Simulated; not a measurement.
# C4H12O4Zr at 8 levels of theory: results, times and hardware

C4H12O4Zr has 21 atoms, and is taken here as neutral and with spin multiplicity 1. A run at the CCSD(T)/def2-TZVPP level needed 35 s, on one NVIDIA H100 GPU and 4 threads of an AMD EPYC 7R13 (Zen 3). Every run below took under a minute.

Neighbour distances include: Zr–O 1.93 Å, C–O 1.40 Å, C–C 1.53 Å, O–H 0.95 Å. Single points, computed with an electronic-structure code. Settings: def2-TZVPP; core potential. Each run used one NVIDIA H100 GPU and 4 threads of an AMD EPYC 7R13 (Zen 3).

| Method | Energy (hartree) | Dipole (D) | Wall time | Notes |
| --- | --- | --- | --- | --- |
| PBE-D4 | −507.56784 | 0.10 | 5.6 s | also forces |
| r²SCAN-D4 | −507.86669 | 0.10 | 3.7 s | also forces |
| B3LYP-D4 | −508.13682 | 0.10 | 4.1 s | also forces |
| PBE0-D4 | −507.56157 | 0.12 | 4.5 s | also forces |
| ωB97M-V | −507.81938 | 0.17 | 7.8 s | also forces |
| PBE-QIDH | −507.43465 | – | 6.1 s |  |
| MP2 | −506.94199 | – | 3.5 s |  |
| CCSD(T) | −507.06304 | – | 35 s |  |

No ratio to PBE-D4 is drawn for the higher levels, because of different settings or a GPU on a shared host.

Each time is the wall time of a single run on a host shared with other jobs, which makes it rough. Other jobs may have used the GPU too. The times of the program are those of a development build of December 2026. Unless noted, its times include a search for a lower state from other starts. Results belong to these settings; their convergence is not shown here.
